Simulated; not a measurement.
# C3Pt at 6 levels of theory: results, times and hardware

C3Pt (SMILES [C]=C=[C]=[Pt]) has 4 atoms, and is taken here as neutral and with spin multiplicity 1. A geometry optimisation at the B2PLYP/def2-TZVPP level (149 basis functions) finished in 20 s, on 4 threads of an Arm Neoverse V2.

Neighbour distances at the start: Pt–C 1.75 Å, C–C 1.30 to 1.31 Å. Geometry optimisations, computed with an electronic-structure code. Settings: core potential.

| Method | Basis | Energy (hartree) | Dipole (D) | Wall time | Hardware | Notes |
| --- | --- | --- | --- | --- | --- | --- |
| LDA | def2-SVP (74 functions) | −232.16799 | 4.53 | 3.3 s | 2 threads, virtual AMD Turin (Zen 5) |  |
| r²SCAN-D4 | def2-TZVPP (149 functions) | −233.51082 | 4.96 | 11 s | 4 threads, Intel Xeon Platinum 8259CL (Cascade Lake) |  |
| HF | def2-SVP (74 functions) | −231.71602 | 4.49 | 3.9 s | 2 threads, virtual AMD Turin (Zen 5) |  |
| B3LYP-D4 | def2-TZVPP (149 functions) | −233.57168 | 4.74 | 8.9 s | 4 threads, Intel Xeon Platinum 8259CL (Cascade Lake) |  |
| PBE0-D4 | def2-TZVPP (149 functions) | −233.36488 | 4.95 | 5.3 s | 4 threads, Intel Xeon 6975P-C (Granite Rapids) |  |
| B2PLYP | def2-TZVPP (149 functions) | −233.29570 | – | 20 s | 4 threads, Arm Neoverse V2 | 3 frozen orbitals |

No ratio to LDA/def2-SVP is drawn for the higher levels, since the runs differ in hardware and settings.

The B2PLYP/def2-TZVPP run was launched with `dft run input.yaml --threads 4 --pin off --max-ram 10240MiB --backend cpu --events-out ev --progress --plain --runs-dir out`.

Each time is the wall time of a single run on a shared host, where other jobs can slow it. The times of the program are those of a development build of December 2026. Unless noted, its times include a search for a lower state from other starts. The results hold for the settings shown, and need not be converged.
